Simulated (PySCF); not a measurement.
# SbHOCl2 at 9 levels of theory: results, times and hardware

SbHOCl2 has 5 atoms, and is taken here as neutral and with spin multiplicity 1. A run at the CCSD(T)/def2-TZVPP level (179 basis functions) needed 9.9 min in PySCF, on 2 threads of an Intel Xeon Platinum 8259CL (Cascade Lake).

Neighbour distances: Sb–Cl 2.35 Å, Sb–O 1.93 Å, O–H 0.96 Å. Single points, run with PySCF 2.14.0. Settings: def2-TZVPP (179 functions); density fitting; core potential. Each run used 2 threads of an Intel Xeon Platinum 8259CL (Cascade Lake).

| Method | Energy (hartree) | Correlation energy (hartree) | HOMO–LUMO gap (eV) | Dipole (D) | Wall time | Notes |
| --- | --- | --- | --- | --- | --- | --- |
| PBE-D4 | −1236.20766 | – | 5.05 | 1.42 | 17 s |  |
| SVWN5 | −1232.80794 | – | 4.98 | 1.36 | 12 s |  |
| r²SCAN-D4 | −1236.65567 | – | 5.55 | 1.47 | 29 s |  |
| B3LYP-D4 | −1236.77389 | – | 6.56 | 1.55 | 11 s |  |
| PBE0-D4 | −1236.28293 | – | 7.00 | 1.50 | 11 s |  |
| ωB97M-V | −1236.55129 | – | 10.91 | 1.53 | 59 s |  |
| PBE-QIDH | −1235.89847 | – | – | – | 12 s | 15 frozen orbitals |
| MP2 | −1234.83151 | −0.96006 | – | – | 3.9 s | 15 frozen orbitals |
| CCSD(T) | −1234.88853 | −1.01708 | – | – | 9.9 min | 15 frozen orbitals |

With matching settings and hardware, PBE-QIDH took about 0.71 times as long as PBE-D4, MP2 about 0.24 times and CCSD(T) about 36 times. A ratio under one can come from fewer iterations or a quieter host. MP2 gives 94 % of the correlation energy of CCSD(T).

The CCSD(T) run was launched with `python input.py`.

Each time is the wall time of a single run on a shared host, where other jobs can slow it. Results belong to these settings; their convergence is not shown here.
